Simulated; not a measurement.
# GeSiN2H8O at 8 levels of theory: results, times and hardware

GeSiN2H8O (SMILES N[SiH2][O][GeH2][NH2]) has 13 atoms, and is taken here as neutral and with spin multiplicity 1. A run at the CCSD(T)/def2-TZVPP level (295 basis functions) finished in 9.5 s, on one NVIDIA H100 GPU and 2 threads of an AMD EPYC 7R13 (Zen 3). Every run below took under ten seconds.

Neighbour distances include: Ge–O 1.77 Å, Ge–N 1.83 Å, Si–O 1.64 Å, Si–N 1.71 Å. Single points, computed with an electronic-structure code. Each run used one NVIDIA H100 GPU and 2 threads of an AMD EPYC 7R13 (Zen 3).

| Method | Basis | Energy (hartree) | Correlation energy (hartree) | HOMO–LUMO gap (eV) | Dipole (D) | Wall time | Notes |
| --- | --- | --- | --- | --- | --- | --- | --- |
| PBE-D4 | def2-TZVPP (295 functions) | −2555.56158 | – | 5.43 | 3.15 | 3.3 s | also forces |
| r²SCAN-D4 | def2-TZVPP (295 functions) | −2556.11476 | – | 6.30 | 3.19 | 4.6 s | also forces |
| PBE0-D4 | def2-TZVPP (295 functions) | −2555.65653 | – | 7.70 | – | 4.3 s |  |
| ωB97M-V | def2-TZVPP (295 functions) | −2556.03565 | – | 11.56 | 3.24 | 6.5 s | also forces |
| ωB97X-V | def2-TZVPP (295 functions) | −2555.95223 | – | 12.05 | – | 6.0 s |  |
| B2PLYP | def2-TZVPP (295 functions) | −2555.62272 | – | – | – | 5.5 s | 17 frozen orbitals |
| MP2 | def2-QZVPP (570 functions) | −2554.37770 | −1.37386 | – | – | 5.5 s | 17 frozen orbitals |
| CCSD(T) | def2-TZVPP (295 functions) | −2554.06792 | −1.12552 | – | – | 9.5 s | 17 frozen orbitals |

No ratio to PBE-D4/def2-TZVPP is drawn for the higher levels, because of different settings or a GPU on a shared host.

The CCSD(T)/def2-TZVPP run was launched with `dft run in.yaml --threads 2 --pin off --events-out ev --progress --plain --max-ram 22528MiB --backend cuda --devices 0, --max-vram 18GiB`.

Each time is the wall time of a single run on a host shared with other jobs, which makes it rough. Other jobs may have used the GPU too. The times of the program are those of a development build of December 2026. Unless noted, its times include a search for a lower state from other starts. The results hold for the settings shown, and need not be converged.
